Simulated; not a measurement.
# Timings for Ta24O61: PBEsol, HSE06 and more

The system is a supercell of composition Ta24O61 with a charge of +1 per cell. A run at the HSE06 level (85 atoms, 1×1×1 k mesh) took 55 s, on one NVIDIA H100 GPU and 4 threads of an AMD EPYC 7R13 (Zen 3), building on an earlier run. Every run below took under a minute.

Cell: 85 atoms, edges of 13.272, 13.272 and 10.709 Å, angles of 90°, 90° and 50.9°, 17.22 Å³ per atom. Single points with forces, computed with an electronic-structure code. Settings: a 1×1×1 k mesh; spin-polarised; total moment held. Each one ran with one NVIDIA H100 GPU and 4 threads of an AMD EPYC 7R13 (Zen 3).

| Method | Basis | Gap (eV) | Largest force (eV/Å) | Net moment (μB) | Wall time | Notes |
| --- | --- | --- | --- | --- | --- | --- |
| PBEsol | PAW (an earlier set), 420 eV | 0.38 | 0.026 | 1.00 | 2.8 s | started from an earlier run |
| r²SCAN | PAW (an earlier set), 500 eV | 0.94 | 0.168 | 1.00 | 4.8 s |  |
| HSE06 | PAW (an earlier set), 420 eV | 2.43 | 0.970 | 1.00 | 55 s | started from an earlier run; also populations, field gradients and analysis of states |

No ratio to PBEsol is drawn for r²SCAN or HSE06, since the runs differ in settings. The gap is 2.05 eV wider with HSE06 than with PBEsol.

Times are wall-clock times, each measured once on a host shared with other jobs, which makes it rough. Other jobs may have used the GPU too. The times of the program are those of a development build of December 2026. With spin, its times can include a search for a lower state. Gaps lie between the cell's highest filled and lowest empty level on the k mesh. Results belong to these settings; their convergence is not shown here.
